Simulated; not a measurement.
# How long does CCSD(T) take for TiH2O2BrF?

TiH2O2BrF (SMILES [OH][Ti]([OH])([F])[Br]) has 7 atoms, and is taken here as neutral and with spin multiplicity 1. A run at the CCSD(T)/def2-TZVPP level (233 basis functions) took 6.0 min, on 4 threads of an Arm Neoverse V2. Every run below took under ten minutes.

Neighbour distances: Ti–Br 2.37 Å, Ti–F 1.75 Å, Ti–O 1.76 to 1.77 Å, O–H 0.96 Å. Single points, computed with an electronic-structure code. Each one ran with 4 threads of an Arm Neoverse V2.

| Method | Basis | Energy (hartree) | Correlation energy (hartree) | HOMO–LUMO gap (eV) | Dipole (D) | Wall time | Notes |
| --- | --- | --- | --- | --- | --- | --- | --- |
| LDA | def2-TZVPP (233 functions) | −3668.22366 | – | 3.69 | – | 1.4 s |  |
| BLYP-D4 | def2-TZVPP (233 functions) | −3675.55800 | – | 3.68 | – | 2.9 s |  |
| B97M-V | def2-TZVPP (233 functions) | −3674.74401 | – | 4.20 | – | 11 s |  |
| r²SCAN-D4 | def2-TZVPP (233 functions) | −3675.35918 | – | 4.15 | 3.24 | 6.5 s | also forces |
| HSE06-D4 | def2-TZVPP (233 functions) | −3674.73015 | – | 5.23 | – | 4.9 s |  |
| PBE0-D4 | def2-TZVPP (233 functions) | −3674.74455 | – | 6.01 | – | 4.1 s |  |
| r²SCANh-D4 | def2-TZVPP (233 functions) | −3675.32297 | – | 4.99 | – | 7.5 s |  |
| B2PLYP | def2-TZVPP (233 functions) | −3674.81018 | – | – | – | 10 s | 17 frozen orbitals |
| MP2 | def2-QZVPP (413 functions) | −3673.44861 | −1.85978 | – | – | 21 s | 17 frozen orbitals |
| RPA@PBE | def2-TZVPP (233 functions) | −3673.56039 | −2.17460 | – | – | 11 s | 17 frozen orbitals |
| CCSD(T) | def2-TZVPP (233 functions) | −3673.01817 | −1.50544 | – | – | 6.0 min | 17 frozen orbitals |

With matching settings and hardware, B2PLYP/def2-TZVPP took about 6.9 times as long as LDA/def2-TZVPP, RPA@PBE/def2-TZVPP about 7.2 times and CCSD(T)/def2-TZVPP about 250 times. No ratio to LDA/def2-TZVPP is drawn for r²SCAN-D4/def2-TZVPP or MP2/def2-QZVPP, since the runs differ in settings.

The CCSD(T)/def2-TZVPP run was launched with `dft run in.yaml --threads 4 --pin off --events-out ev --progress --plain --max-ram 10444MiB`.

Times are wall-clock times, each measured once on a host shared with other jobs, which makes it rough. The times of the program are those of a development build of December 2026. Unless noted, its times include a search for a lower state from other starts. Results belong to these settings; their convergence is not shown here.
